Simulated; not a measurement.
# TaOF4 at 3 levels of theory: results, times and hardware

TaOF4 has 6 atoms, and is taken here as neutral and with spin multiplicity 2. A run at the PBE0-D4/def2-TZVPD level (243 basis functions) took 16 s, on 4 threads of an Arm Neoverse V2, building on an earlier run.

Neighbour distances: Ta–F 1.95 Å, Ta–O 1.75 Å. Single points, run with an electronic-structure code. Settings: def2-TZVPD (243 functions); unrestricted; no search from other starts; core potential; started from an earlier run. Each one ran with 4 threads of an Arm Neoverse V2.

| Method | Energy (hartree) | Wall time |
| --- | --- | --- |
| PBE-D4 | −531.65542 | 11 s |
| r²SCAN-D4 | −531.90104 | 24 s |
| PBE0-D4 | −531.57445 | 16 s |

No ratio to PBE-D4 is drawn for r²SCAN-D4 or PBE0-D4, because of a start from an earlier run.

The PBE0-D4 run was launched with `dft run in.yaml --threads 4 --pin off --events-out ev --progress --plain --max-ram 3916MiB`.

Times are wall-clock times, each measured once on a host shared with other jobs, which makes it rough. The program was a development build of December 2026, and later builds may differ in speed. The results hold for the settings shown, and need not be converged.
